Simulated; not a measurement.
# AlSiH5O2ClF at 2 levels of theory: results, times and hardware

AlSiH5O2ClF has 11 atoms, and is taken here as neutral and with spin multiplicity 1. A geometry optimisation at the B3LYP/def2-SVP level (121 basis functions) finished in 2.1 min, on 4 threads of an Intel Xeon Platinum 8259CL (Cascade Lake). Every run below took under five minutes.

Neighbour distances at the start include: Al–Cl 2.09 Å, Si–O 1.66 Å, Al–O 1.68 to 1.75 Å, Si–H 1.49 Å. No bond of normal length joins AlSiH4O2Cl and HF, which come within 2.20 Å. Geometry optimisation, computed with an electronic-structure code. Settings: def2-SVP (121 functions). B3LYP took 2.1 min on 4 threads of an Intel Xeon Platinum 8259CL (Cascade Lake). Result: energy −1245.24617 hartree, dipole 4.62 D.

Neighbour distances at the start include: Al–Cl 2.08 Å, Si–O 1.65 Å, Al–O 1.69 to 1.75 Å, Si–H 1.49 Å. No bond of normal length joins AlSiH4O2Cl and HF, which come within 2.20 Å. Geometry optimisation, computed with an electronic-structure code. Settings: 6-31G* (112 functions). PBE0-D4 took 56 s on 4 threads of an Arm Neoverse V2. Result: energy −1244.98159 hartree, dipole 5.59 D.

The B3LYP/def2-SVP run was launched with `dft run input.yaml --threads 4 --pin off --max-ram 5120MiB --backend cpu --events-out ev --progress --plain --runs-dir out`.

Each time is the wall time of a single run on a host shared with other jobs, which makes it rough. The times of the program are those of a development build of December 2026. Unless noted, its times include a search for a lower state from other starts. The results hold for the settings shown, and need not be converged.
